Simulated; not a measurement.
How long does CCSD(T) take for CS2?

CS2 has 3 atoms, and is taken here with a charge of −1 and with spin multiplicity 2. A run at the CCSD(T)/def2-TZVPP level (115 basis functions) took 14 s, on 1 thread of an Intel Xeon Platinum 8259CL (Cascade Lake).

Neighbour distances: C–S 1.63 Å. Single points, run with an electronic-structure code. Settings: def2-TZVPP (115 functions); unrestricted. Each one ran with 1 thread of an Intel Xeon Platinum 8259CL (Cascade Lake).

Method   Energy (hartree)  Correlation energy (hartree)  Wall time  Notes
PBE      −834.14935        –                             11 s
SVWN5    −831.46482        –                             2.5 s
r²SCAN   −834.45936        –                             6.9 s
HF       −832.95363        –                             5.7 s
B3LYP    −834.56668        –                             5.7 s
PBE0-D4  −834.20919        –                             3.9 s
ωB97M-V  −834.47374        –                             9.9 s
B2PLYP   −834.24487        –                             5.1 s      11 frozen orbitals
MP2      −833.43176        −0.47813                      4.8 s      11 frozen orbitals
RPA@PBE  −833.70779        −0.79606                      5.1 s      11 frozen orbitals
CCSD(T)  −833.49091        −0.53728                      14 s       11 frozen orbitals

No ratio to PBE is drawn for the higher levels, because of different settings or searches for a lower state. MP2 gives 89 % of the correlation energy of CCSD(T). A busy host probably lengthened the run of PBE.

Another geometry was used too. Neighbour distances: C–S 1.55 Å. Single point, computed with an electronic-structure code. Settings: 6-31G (35 functions); unrestricted. CCSDT (11 frozen orbitals) took 3.3 s on 1 thread of an Arm Neoverse V2. Result: energy −832.97382 hartree, correlation energy −0.19557 hartree.

The CCSD(T)/def2-TZVPP run was launched with:
    dft run molecule.yaml --threads 1 --pin off --max-ram 3480MiB --events-out events.jsonl --progress --plain --runs-dir runs

Times are wall-clock times, each measured once on a shared host, where other jobs can slow it. The program was a development build of December 2026, and later builds may differ in speed. Unless noted, its times include a search for a lower state from other starts. The results hold for the settings shown, and need not be converged.
